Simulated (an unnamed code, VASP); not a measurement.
WCo: results and run times by method

The system is a crystal of composition WCo. A relaxation of cell and atoms at the r²SCAN level (2 atoms, 20×20×20 k mesh) took 11 min in the unnamed code, on 1 thread of an Intel Xeon Platinum 8375C (Ice Lake).

Starting cell: 2 atoms, space group Fm-3m, edges of 3.418 Å, angles of 60°, 14.12 Å³ per atom. Relaxation of cell and atoms, run with the unnamed code. Further output: populations. Settings: plane waves to 500 eV with PAW; a 20×20×20 k mesh; spin-polarised. r²SCAN took 11 min on 1 thread of an Intel Xeon Platinum 8375C (Ice Lake). Result: relaxed volume 14.13 Å³/atom, no gap, net moment 0.03 μB.

Starting cell: 2 atoms, space group Fm-3m, edges of 3.446 Å, angles of 60°, 14.47 Å³ per atom. Relaxation of cell and atoms, run with VASP 6.6.1. Settings: plane waves to 600 eV with PAW (Co, W_sv); a 20×20×20 k mesh; no spin polarisation; PBE. Result: relaxed volume 14.48 Å³/atom, no gap.

The r²SCAN run was launched with:
    dft run input.yaml --threads 1 --pin off --max-ram 2560MiB --backend cpu --events-out ev --progress --plain --runs-dir out

Each time is the wall time of a single run on a shared host, where other jobs can slow it. The unnamed code was a development build of December 2026, and later builds may differ in speed. With spin, its times can include a search for a lower state. Some runs may not have reached the lowest state. Results belong to these settings; their convergence is not shown here.
